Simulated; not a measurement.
# CH3F2NSi at 2 levels of theory: results, times and hardware

CH3F2NSi has 8 atoms, and is taken here with a charge of +1 and with spin multiplicity 2. A run at the HSE06-D3(BJ)/def2-mTZVP level (107 basis functions) took 2.1 s, on 2 threads of an Arm Neoverse V1. Every run below took under ten seconds.

Neighbour distances include: Si–F 1.58 to 1.59 Å, Si–N 1.71 Å, C–N 1.26 Å, Si–H 1.47 Å. Single point with forces, computed with an electronic-structure code. Settings: def2-mTZVP (107 functions); unrestricted; density fitting. HSE06-D3(BJ) took 2.1 s on 2 threads of an Arm Neoverse V1. Result: energy −583.26448 hartree.

Another geometry was used too. Neighbour distances include: Si–F 1.46 Å, Si–N 1.57 Å, C–N 1.16 Å, Si–H 1.35 Å. The geometry need not be a minimum. Single point with forces, computed with an electronic-structure code. Settings: def2-TZVPP (208 functions); restricted open-shell. LDA took 7.0 s on 2 threads of an Arm Neoverse V1. Result: energy −580.41974 hartree.

The HSE06-D3(BJ)/def2-mTZVP run was launched with `dft run in.yaml --threads 2 --pin off --events-out ev --progress --plain --max-ram 4352MiB`.

Times are wall-clock times, each measured once on a shared host, where other jobs can slow it. The times of the program are those of a development build of December 2026. Unless noted, its times include a search for a lower state from other starts. Results belong to these settings; their convergence is not shown here.
